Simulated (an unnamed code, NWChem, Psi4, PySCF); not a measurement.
# C9H6N2: results and run times by method

C9H6N2 (SMILES C=NC(C#CC)=CC#CC#N) has 17 atoms, and is taken here as neutral and with spin multiplicity 1. A run at the CCSD/STO-6G level (61 basis functions) finished in 6.0 s in the unnamed code, on 8 threads of an Intel Xeon Platinum 8488C (Sapphire Rapids).

Neighbour distances: C–N 1.15 to 1.38 Å, C–C 1.20 to 1.44 Å, C–H 1.08 to 1.09 Å. Single points, run with the unnamed code.

| Method | Basis | Energy (hartree) | Correlation energy (hartree) | HOMO–LUMO gap (eV) | Dipole (D) | Wall time | Hardware | Notes |
| --- | --- | --- | --- | --- | --- | --- | --- | --- |
| PBE | aug-cc-pVTZ (644 functions) | −455.48541 | – | 2.34 | 8.43 | 8.4 s | 8 threads, Intel Xeon 6975P-C (Granite Rapids) | also forces |
| r²SCAN-D4 | def2-SVP (184 functions) | −455.28270 | – | 2.59 | – | 0.92 s | 8 threads, Intel Xeon 6975P-C (Granite Rapids) | no search from other starts |
| HF | STO-3G (61 functions) | −447.35625 | – | – | – | 0.16 s | 8 threads, Intel Xeon 6975P-C (Granite Rapids) |  |
| B3LYP | 6-31G* (177 functions) | −455.89009 | – | 3.73 | 8.17 | 7.5 s | 8 threads, Intel Xeon Platinum 8488C (Sapphire Rapids) | also forces |
| PBE0 | def2-SVP (184 functions) | −455.00636 | – | 4.06 | 8.27 | 7.8 s | 8 threads, Intel Xeon Platinum 8488C (Sapphire Rapids) | also forces |
| CCSD | STO-6G (61 functions) | −452.56918 | −0.81067 | – | – | 6.0 s | 8 threads, Intel Xeon Platinum 8488C (Sapphire Rapids) | 11 frozen orbitals; density fitting |

No ratio to PBE/aug-cc-pVTZ is drawn for the higher levels, since the runs differ in hardware or settings.

The geometry is the same as above. Single points, computed with PySCF 2.14.0.

| Method | Basis | Energy (hartree) | Correlation energy (hartree) | HOMO–LUMO gap (eV) | Dipole (D) | Hardware | Notes |
| --- | --- | --- | --- | --- | --- | --- | --- |
| PBE | def2-SVP (184 functions) | −454.99131 | – | 2.34 | 8.05 | 8 threads, Arm Neoverse V2 | density fitting with def2-universal-jkfit; also forces |
| r²SCAN | def2-SVP (184 functions) | −455.27839 | – | 2.59 | 8.45 | 8 threads, Intel Xeon Platinum 8259CL (Cascade Lake) | density fitting with def2-universal-jkfit; also forces |
| HF | def2-SVP (184 functions) | −452.68475 | – | 9.56 | 8.74 | 8 threads, Intel Xeon Platinum 8375C (Ice Lake) | also forces |
| PBE0 | def2-SVP (184 functions) | −455.00638 | – | 4.06 | 8.27 | 8 threads, Intel Xeon Platinum 8259CL (Cascade Lake) | density fitting with def2-universal-jkfit; also forces |
| MP2 | cc-pVDZ (184 functions) | −454.51892 | −1.45472 | – | – | 8 threads, Intel Xeon 6975P-C (Granite Rapids) | 11 frozen orbitals |

The geometry is the same as above. Single points with forces, run with NWChem 7.3.0. Hardware for each run: 1 thread of an Intel Xeon 6975P-C (Granite Rapids).

| Method | Basis | Energy (hartree) | HOMO–LUMO gap (eV) | Dipole (D) |
| --- | --- | --- | --- | --- |
| PBE | pcseg-1 (184 functions) | −455.24204 | 2.35 | 8.36 |
| r²SCAN | 6-31G* (166 functions) | −455.60775 | – | – |
| B3LYP | 6-31G* (166 functions) | −455.87936 | 3.73 | 8.16 |

The geometry is the same as above. Single points, run with Psi4 1.11. Hardware for each run: 1 thread of an AMD EPYC 7R43 (Zen 3).

| Method | Basis | Energy (hartree) | HOMO–LUMO gap (eV) | Dipole (D) | Notes |
| --- | --- | --- | --- | --- | --- |
| PBE | pcseg-1 (184 functions) | −455.24204 | 2.35 | 8.36 | also forces |
| r²SCAN | 6-31G* (166 functions) | −455.60791 | 2.60 | 8.45 |  |
| PBE0 | 6-311G** (234 functions) | −455.44435 | 4.06 | 8.38 | density fitting |

No ratio to PBE/pcseg-1 is drawn for r²SCAN/6-31G* or PBE0/6-311G**, since the runs differ in settings.

The CCSD/STO-6G run was launched with `dft run in.yaml --threads 8 --pin off --max-ram 17400MiB --events-out events.jsonl --progress --plain --runs-dir runs`.

Times are wall-clock times, each measured once on a host shared with other jobs, which makes it rough. The unnamed code was a development build of December 2026, and later builds may differ in speed. Unless noted, its times include a search for a lower state from other starts. The results hold for the settings shown, and need not be converged.
